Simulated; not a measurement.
# C4H3Li at 2 levels of theory: results, times and hardware

C4H3Li (SMILES [Li][C]1=CC1=C) has 8 atoms, and is taken here as neutral and with spin multiplicity 1. A run at the r²SCAN-D4/def2-SVP level (80 basis functions) took 2.8 s, on 2 threads of an Intel Xeon at 2.5 GHz (Skylake/Cascade Lake). Every run below took under ten seconds.

Neighbour distances: C–C 1.31 to 1.49 Å, Li–C 1.87 Å, C–H 1.07 to 1.08 Å. Single points, run with an electronic-structure code. Each one ran with 2 threads of an Intel Xeon at 2.5 GHz (Skylake/Cascade Lake).

| Method | Basis | Energy (hartree) | Wall time | Notes |
| --- | --- | --- | --- | --- |
| r²SCAN-D4 | def2-SVP (80 functions) | −161.40415 | 2.8 s | no search from other starts |
| HF | STO-3G (28 functions) | −158.50903 | 0.55 s |  |

No cost ratio is given, since the runs differ in settings.

The r²SCAN-D4/def2-SVP run was launched with `dft run input.yaml --threads 2 --pin off --max-ram 4350MiB --events-out events.jsonl --progress --plain --runs-dir runs`.

Each time is the wall time of a single run on a host shared with other jobs, which makes it rough. The program was a development build of December 2026, and later builds may differ in speed. Unless noted, its times include a search for a lower state from other starts. The results hold for the settings shown, and need not be converged.
